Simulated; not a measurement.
# The cost of calculations on In8Sb5As3

The system is a periodic cell of composition In8Sb5As3. A run at the r²SCAN level (64 atoms, 1×1×1 shifted k mesh) needed 7.0 s, on one NVIDIA GB200 GPU and 8 threads of an Arm Neoverse V2. Every run below took under ten seconds.

Cell: 64 atoms, space group P1, edges of 12.710 Å, angles of 90°, 32.08 Å³ per atom. Single point with forces, populations and analysis of states, run with an electronic-structure code. Settings: plane waves to 500 eV with PAW; a 1×1×1 shifted k mesh; no spin polarisation; symmetry off. r²SCAN took 7.0 s on one NVIDIA GB200 GPU and 8 threads of an Arm Neoverse V2. Result: gap 1.06 eV, largest force 0.032 eV/Å.

Starting cell: 64 atoms, space group P1, edges of 12.711 Å, angles of 90°, 32.09 Å³ per atom. Relaxation of the atoms and part of the cell, computed with an electronic-structure code. Further output: populations. Settings: plane waves to 420 eV with PAW; a 1×1×1 shifted k mesh; no spin polarisation; symmetry off. PBEsol took 6.9 s on one NVIDIA GB200 GPU and 8 threads of an Arm Neoverse V2. Result: relaxed volume 32.08 Å³/atom, gap 0.68 eV.

The r²SCAN run was launched with `dft run in.yaml --threads 8 --pin off --max-ram 118750MiB --runs-dir r --events-out ev --progress --plain --backend cuda --devices 0, --max-vram 170GiB`.

Times are wall-clock times, each measured once on a shared host, where other jobs can slow it. Other jobs may have used the GPU too. The program was a development build of December 2026, and later builds may differ in speed. Gaps are read on the k mesh, which can miss the band edges. The results hold for the settings shown, and need not be converged.
